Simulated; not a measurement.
# CH2OSe: results and run times by method

CH2OSe has 5 atoms, and is taken here as neutral and with spin multiplicity 1. A run at the CCSD(T)/def2-TZVPP level (138 basis functions) took 11 s, on 2 threads of an Arm Neoverse V1. Every run below took under a minute.

Neighbour distances: Se–O 1.87 Å, C–Se 1.92 Å, C–O 1.37 Å, C–H 1.09 Å. Single points, computed with an electronic-structure code. Settings: def2-TZVPP (138 functions). Each one ran with 2 threads of an Arm Neoverse V1.

| Method | Energy (hartree) | Correlation energy (hartree) | HOMO–LUMO gap (eV) | Wall time | Notes |
| --- | --- | --- | --- | --- | --- |
| PBE-D4 | −2515.59077 | – | – | 1.2 s |  |
| r²SCAN-D4 | −2515.99908 | – | – | 3.2 s |  |
| B3LYP-D4 | −2516.11101 | – | – | 1.8 s |  |
| PBE0-D4 | −2515.66129 | – | 4.51 | 1.9 s |  |
| ωB97M-V | −2515.89586 | – | – | 6.5 s |  |
| CCSD(T) | −2514.42318 | −0.71425 | – | 11 s | 11 frozen orbitals |

With matching settings and hardware, r²SCAN-D4 took about 2.6 times as long as PBE-D4, ωB97M-V about 5.2 times and CCSD(T) about 8.4 times.

The CCSD(T) run was launched with `dft run in.yaml --threads 2 --pin off --events-out ev --progress --plain --max-ram 4352MiB`.

Times are wall-clock times, each measured once on a host shared with other jobs, which makes it rough. The program was a development build of December 2026, and later builds may differ in speed. Unless noted, its times include a search for a lower state from other starts. The results hold for the settings shown, and need not be converged.
